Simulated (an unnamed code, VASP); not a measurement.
# How long does r²SCAN take for Al6?

The system is a supercell of composition Al6. A relaxation of the atoms and part of the cell at the r²SCAN level (6 atoms, 21×21×6 k mesh) needed 48 s in the unnamed code, on 4 threads of an Intel Xeon Platinum 8259CL (Cascade Lake).

Starting cell: 6 atoms, edges of 2.822, 2.822 and 13.825 Å, angles of 90°, 90° and 120°, 15.89 Å³ per atom. Relaxation of the atoms and part of the cell, run with the unnamed code. Settings: plane waves to 500 eV with PAW (an earlier set); a 21×21×6 k mesh; no spin polarisation. r²SCAN took 48 s on 4 threads of an Intel Xeon Platinum 8259CL (Cascade Lake). Result: relaxed volume 15.92 Å³/atom, no gap.

Another structure of this composition: 6 atoms, edges of 2.857, 2.857 and 13.998 Å, angles of 90°, 90° and 120°, 16.49 Å³ per atom. Single point with forces, stress and fields on a grid, computed with VASP 6.6.1. Settings: plane waves to 400 eV with PAW (Al); a 21×21×6 k mesh; no spin polarisation; PBE. Result: no gap, pressure −0.1 GPa.

The r²SCAN run was launched with `dft run input.yaml --threads 4 --pin off --max-ram 10240MiB --backend cpu --events-out ev --progress --plain --runs-dir out`.

Each time is the wall time of a single run on a host shared with other jobs, which makes it rough. The times of the unnamed code are those of a development build of December 2026. Results belong to these settings; their convergence is not shown here.
